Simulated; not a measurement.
# How long does r²SCAN take for CBr3Cl?

CBr3Cl has 5 atoms, and is taken here as neutral and with spin multiplicity 1. A run at the r²SCAN-D4/def2-SVP level (128 basis functions) took 2.8 s, on 2 threads of an Arm Neoverse V2. Every run below took under ten seconds.

Neighbour distances: Br–Br 2.65 Å, Br–Cl 2.41 Å, C–Br 1.76 to 1.82 Å. Single points, run with an electronic-structure code. Each one ran with 2 threads of an Arm Neoverse V2.

| Method | Basis | Energy (hartree) | Wall time | Notes |
| --- | --- | --- | --- | --- |
| r²SCAN-D4 | def2-SVP (128 functions) | −8219.39958 | 2.8 s | no search from other starts |
| HF | STO-3G (68 functions) | −8125.62081 | 2.2 s |  |

No ratio is drawn from the two times, since the runs differ in settings.

The r²SCAN-D4/def2-SVP run was launched with `dft run input.yaml --threads 2 --pin off --max-ram 4350MiB --events-out events.jsonl --progress --plain --runs-dir runs`.

Each time is the wall time of a single run on a shared host, where other jobs can slow it. The program was a development build of December 2026, and later builds may differ in speed. Unless noted, its times include a search for a lower state from other starts. The results hold for the settings shown, and need not be converged.
